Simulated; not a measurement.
C2H3Al2F at 2 levels of theory: results, times and hardware

C2H3Al2F (SMILES C#[C][Al]([F])[AlH2]) has 8 atoms, and is taken here as neutral and with spin multiplicity 1. A run at the r²SCAN-D4/def2-SVP level (93 basis functions) needed 4.2 s, on 2 threads of an AMD EPYC (Zen 3). Every run below took under ten seconds.

Neighbour distances include: Al–Al 2.50 Å, Al–F 1.66 Å, Al–C 1.98 Å, C–C 1.21 Å. Single points, computed with an electronic-structure code. Each run used 2 threads of an AMD EPYC (Zen 3).

Method     Basis                    Energy (hartree)  Wall time  Notes
r²SCAN-D4  def2-SVP (93 functions)  −662.25617        4.2 s      no search from other starts
HF         STO-3G (36 functions)    −652.54543        0.80 s

No cost ratio is given, since the runs differ in settings.

The r²SCAN-D4/def2-SVP run was launched with:
    dft run input.yaml --threads 2 --pin off --max-ram 4350MiB --events-out events.jsonl --progress --plain --runs-dir runs

Each time is the wall time of a single run on a shared host, where other jobs can slow it. The program was a development build of December 2026, and later builds may differ in speed. Unless noted, its times include a search for a lower state from other starts. The results hold for the settings shown, and need not be converged.
